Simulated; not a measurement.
# AlSiNH5ClF at 2 levels of theory: results, times and hardware

AlSiNH5ClF (SMILES [NH3+][AlH-]([Cl])[SiH+]F) has 10 atoms, and is taken here with a charge of +1 and with spin multiplicity 1. A run at the r²SCAN-D4/def2-SVP level (107 basis functions) needed 1.8 s, on 2 threads of an Intel Xeon 6975P-C (Granite Rapids).

Neighbour distances include: Al–Cl 2.01 Å, Al–Si 2.54 Å, Si–F 1.61 Å, Al–N 2.05 Å. Single points, computed with an electronic-structure code. Each run used 2 threads of an Intel Xeon 6975P-C (Granite Rapids).
- r²SCAN-D4 (def2-SVP, 107 functions; no search from other starts): 1.8 s; energy −1148.99797 hartree, HOMO–LUMO gap 2.93 eV
- HF (STO-3G, 42 functions): 0.22 s; energy −1133.86955 hartree

No ratio is drawn from the two times, since the runs differ in settings.

The r²SCAN-D4/def2-SVP run was launched with `dft run input.yaml --threads 2 --pin off --max-ram 4350MiB --events-out events.jsonl --progress --plain --runs-dir runs`.

Times are wall-clock times, each measured once on a host shared with other jobs, which makes it rough. The program was a development build of December 2026, and later builds may differ in speed. Unless noted, its times include a search for a lower state from other starts. The results hold for the settings shown, and need not be converged.
